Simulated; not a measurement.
# CH3NNaSe: results and run times by method

CH3NNaSe has 7 atoms, and is taken here with a charge of −1 and with spin multiplicity 1. A run at the r²SCAN-D4/def2-SVPD level (123 basis functions) took 2.8 s, on 2 threads of an Arm Neoverse V1. Every run below took under ten seconds.

Neighbour distances include: Na–Se 3.18 Å, C–Se 1.83 Å, Na–N 2.43 Å, C–N 1.27 Å. Single points, computed with an electronic-structure code. Each one ran with 2 threads of an Arm Neoverse V1.

| Method | Basis | Energy (hartree) | Wall time | Notes |
| --- | --- | --- | --- | --- |
| r²SCAN-D4 | def2-SVPD (123 functions) | −2658.03980 | 2.8 s | no search from other starts |
| HF | STO-3G (40 functions) | −2626.08872 | 0.18 s |  |

No ratio is drawn from the two times, since the runs differ in settings.

The r²SCAN-D4/def2-SVPD run was launched with `dft run input.yaml --threads 2 --pin off --max-ram 4350MiB --events-out events.jsonl --progress --plain --runs-dir runs`.

Times are wall-clock times, each measured once on a host shared with other jobs, which makes it rough. The times of the program are those of a development build of December 2026. Unless noted, its times include a search for a lower state from other starts. The results hold for the settings shown, and need not be converged.
